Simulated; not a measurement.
# C6H7FO2 at 2 levels of theory: results, times and hardware

C6H7FO2 (SMILES O=C1C=COCCC1F) has 16 atoms, and is taken here as neutral and with spin multiplicity 1. A run at the r²SCAN-D4/def2-SVP level (161 basis functions) needed 4.2 s, on 4 threads of an Arm Neoverse N1. Every run below took under ten seconds.

Neighbour distances: C–F 1.38 Å, C–O 1.21 to 1.42 Å, C–C 1.34 to 1.54 Å, C–H 1.08 to 1.10 Å. Single points, computed with an electronic-structure code. Each run used 4 threads of an Arm Neoverse N1.

| Method | Basis | Energy (hartree) | Wall time | Notes |
| --- | --- | --- | --- | --- |
| r²SCAN-D4 | def2-SVP (161 functions) | −482.48927 | 4.2 s | no search from other starts |
| HF | STO-3G (52 functions) | −474.18240 | 0.42 s |  |

No ratio is drawn from the two times, since the runs differ in settings.

The r²SCAN-D4/def2-SVP run was launched with `dft run input.yaml --threads 4 --pin off --max-ram 7830MiB --events-out events.jsonl --progress --plain --runs-dir runs`.

Times are wall-clock times, each measured once on a shared host, where other jobs can slow it. The times of the program are those of a development build of December 2026. Unless noted, its times include a search for a lower state from other starts. The results hold for the settings shown, and need not be converged.
